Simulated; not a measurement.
# Timings for Al48O73: PBE, HSE06 and more

The system is a supercell of composition Al48O73. A run at the HSE06 level (121 atoms, 1×1×1 shifted k mesh) finished in 23 s, on one NVIDIA GB200 GPU and 8 threads of an Arm Neoverse V2.

Cell: 121 atoms, edges of 9.548, 9.548 and 13.014 Å, angles of 90°, 90° and 120°, 8.49 Å³ per atom. Single points with forces, populations and analysis of states, run with an electronic-structure code. Settings: a 1×1×1 shifted k mesh; no spin polarisation; symmetry off.
- LDA (plane waves to 420 eV with PAW): 3.3 s on one NVIDIA H100 GPU and 4 threads of an AMD EPYC 7R13 (Zen 3); gap 4.91 eV, largest force 0.282 eV/Å
- PBE (plane waves to 420 eV with PAW): 4.5 s on one NVIDIA H100 GPU and 4 threads of an AMD EPYC 7R13 (Zen 3); gap 5.07 eV, largest force 0.210 eV/Å
- r²SCAN (plane waves to 500 eV with PAW): 4.2 s on one NVIDIA GB200 GPU and 8 threads of an Arm Neoverse V2; gap 5.78 eV, largest force 0.230 eV/Å
- HSE06 (plane waves to 420 eV with PAW): 23 s on one NVIDIA GB200 GPU and 8 threads of an Arm Neoverse V2; gap 7.52 eV, largest force 1.047 eV/Å
- PBE0 (plane waves to 420 eV with PAW): 37 s on one NVIDIA H100 GPU and 4 threads of an AMD EPYC 7R13 (Zen 3); gap 8.32 eV, largest force 1.062 eV/Å

No ratio to PBE is drawn for r²SCAN, HSE06 or PBE0, because of different hardware or settings or a GPU on a shared host. From PBE to HSE06 the gap goes from 5.07 to 7.52 eV.

The HSE06 run was launched with `dft run in.yaml --threads 8 --pin off --max-ram 118750MiB --runs-dir r --events-out ev --progress --plain --backend cuda --devices 0, --max-vram 170GiB`.

Times are wall-clock times, each measured once on a host shared with other jobs, which makes it rough. Other jobs may have used the GPU too. The times of the program are those of a development build of December 2026. Gaps lie between the cell's highest filled and lowest empty level on the k mesh. The 1×1×1 mesh is coarse, and a denser one would cost more. The results hold for the settings shown, and need not be converged.
